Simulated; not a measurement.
# What PBE and PBE0 cost for Si3Te3

Si3Te3 has 6 atoms, and is taken here with a charge of −1 and with spin multiplicity 2. A run at the PBE0-D4/def2-TZVPD level (306 basis functions) needed 23 s, on 4 threads of an Arm Neoverse V2. Every run below took under a minute.

Neighbour distances: Si–Te 2.55 to 2.74 Å. Single points, computed with an electronic-structure code. Settings: def2-TZVPD (306 functions); unrestricted; no search from other starts; core potential. Each one ran with 4 threads of an Arm Neoverse V2.
- PBE-D4 (started from an earlier run): 12 s; energy −1672.33383 hartree
- BHLYP-D4 (started from an earlier run): 27 s; energy −1672.58728 hartree
- PBE0-D4: 23 s; energy −1672.44882 hartree

No ratio to PBE-D4 is drawn for BHLYP-D4 or PBE0-D4, because of different settings or a start from an earlier run. The highest filled level lies above zero in at least one run, where the extra charge is then held only by the finite basis.

The PBE0-D4 run was launched with `dft run in.yaml --threads 4 --pin off --events-out ev --progress --plain --max-ram 4787MiB`.

Each time is the wall time of a single run on a host shared with other jobs, which makes it rough. The program was a development build of December 2026, and later builds may differ in speed. The results hold for the settings shown, and need not be converged.
